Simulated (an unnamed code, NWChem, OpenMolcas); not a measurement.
Timings for C3H4F2: PBE, CCSD(T) and more

C3H4F2 (SMILES CC(F)=CF) has 9 atoms, and is taken here as neutral and with spin multiplicity 3, which need not be its ground state. A run at the CCSD(T)/def2-SVP level (90 basis functions) took 52 s in the unnamed code, on 1 thread of an AMD EPYC 9R45 (Zen 5).

Neighbour distances: C–F 1.33 to 1.34 Å, C–C 1.32 to 1.48 Å, C–H 1.08 to 1.09 Å. Single points, computed with the unnamed code. Settings: def2-SVP (90 functions); unrestricted. Each one ran with 1 thread of an AMD EPYC 9R45 (Zen 5).

Method    Energy (hartree)  Correlation energy (hartree)  Wall time  Notes
BLYP      −315.88902        –                             5.1 s
PBE       −315.62438        –                             4.8 s
r²SCAN    −315.81578        –                             8.4 s
HF        −314.38496        –                             2.0 s
B3LYP     −315.96809        –                             5.7 s
HSE06     −315.62632        –                             6.6 s
ωB97M-V   −315.84961        –                             46 s
PBE-QIDH  −315.51053        –                             7.5 s      5 frozen orbitals
MP2       −315.11052        −0.72557                      2.1 s      5 frozen orbitals
RPA@PBE   −315.49040        −1.15563                      8.1 s      5 frozen orbitals
CCSD(T)   −315.17247        −0.78751                      52 s       5 frozen orbitals

No ratio to PBE is drawn for the higher levels, because of different settings or searches for a lower state. MP2 gives 92 % of the correlation energy of CCSD(T).

The geometry is the same as above. Single points, run with OpenMolcas 26.06. Settings: def2-SVP (90 functions); unrestricted. Each one ran with 1 thread of an Intel Xeon Platinum 8259CL (Cascade Lake).

Method  Energy (hartree)  Dipole (D)
PBE     −315.62438        1.82
r²SCAN  −315.81579        2.17
HF      −314.38496        2.99
B3LYP   −315.96809        2.12

The geometry is the same as above. Single points, run with NWChem 7.3.0. Settings: def2-SVP (90 functions); unrestricted.

Method  Energy (hartree)  Correlation energy (hartree)  Dipole (D)  Notes
PBE     −315.62438        –                             –
HF      −314.38496        –                             2.99
PBE0    −315.64090        –                             2.23
MP2     −315.11052        −0.72557                      –           5 frozen orbitals

No ratio to PBE is drawn for PBE0 or MP2, since the runs differ in hardware or settings.

The CCSD(T) run was launched with:
    dft run in.yaml --threads 1 --pin off --max-ram 3480MiB --events-out events.jsonl --progress --plain --runs-dir runs

Times are wall-clock times, each measured once on a host shared with other jobs, which makes it rough. The unnamed code was a development build of December 2026, and later builds may differ in speed. Unless noted, its times include a search for a lower state from other starts. The results hold for the settings shown, and need not be converged.
